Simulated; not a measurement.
What HF and r²SCAN cost for C4H6Zn

C4H6Zn (SMILES [ZnH][C]12CC1C2) has 11 atoms, and is taken here as neutral and with spin multiplicity 1. A run at the r²SCAN-D4/def2-SVP level (117 basis functions) needed 6.7 s, on 2 threads of an AMD EPYC (Zen 3). Every run below took under ten seconds.

Neighbour distances: Zn–C 1.95 Å, C–C 1.49 to 1.52 Å, Zn–H 1.52 Å, C–H 1.07 to 1.09 Å. Single points, run with an electronic-structure code. Hardware for each run: 2 threads of an AMD EPYC (Zen 3).

Method     Basis                     Energy (hartree)  Wall time  Notes
r²SCAN-D4  def2-SVP (117 functions)  −1934.85271       6.7 s      no search from other starts
HF         STO-3G (44 functions)     −1910.17102       8.7 s

No ratio is drawn from the two times, since the runs differ in settings.

The r²SCAN-D4/def2-SVP run was launched with:
    dft run input.yaml --threads 2 --pin off --max-ram 4350MiB --events-out events.jsonl --progress --plain --runs-dir runs

Times are wall-clock times, each measured once on a shared host, where other jobs can slow it. The program was a development build of December 2026, and later builds may differ in speed. Unless noted, its times include a search for a lower state from other starts. The results hold for the settings shown, and need not be converged.
